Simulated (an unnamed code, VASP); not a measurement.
# The cost of calculations on BePbBr6

The system is a crystal of composition BePbBr6. A relaxation of cell and atoms at the r²SCAN+rVV10 level (8 atoms, 4×4×4 k mesh) took 70 min in VASP, with 1 MPI rank on an AMD EPYC (Zen 5).

Starting cell: 8 atoms, space group Fm-3m, edges of 7.409 Å, angles of 60°, 35.94 Å³ per atom. Relaxation of cell and atoms, computed with VASP 6.6.1. Settings: plane waves to 660 eV with PAW (Be, Br, Pb_d); a 4×4×4 k mesh; no spin polarisation. r²SCAN+rVV10 took 70 min with 1 MPI rank on an AMD EPYC (Zen 5). Result: relaxed volume 36.07 Å³/atom, no gap.

The time of r²SCAN+rVV10 includes a first relaxation with PBE, which took 14 min.

Starting cell: 8 atoms, space group P1, edges of 7.220, 7.462 and 7.329 Å, angles of 60.8°, 60.6° and 60.5°, 35.39 Å³ per atom. Relaxation of cell and atoms, run with the unnamed code. Settings: plane waves to 420 eV with PAW; a 4×4×4 k mesh; no spin polarisation; PBEsol. Result: relaxed volume 32.01 Å³/atom, gap 1.93 eV.

Each step of the r²SCAN+rVV10 run was launched with `mpirun -np 1 vasp_std > vasp.out`.

Each time is the wall time of a single run on a shared host, where other jobs can slow it. The unnamed code was a development build of December 2026. Gaps are read on the k mesh, which can miss the band edges. The results hold for the settings shown, and need not be converged.
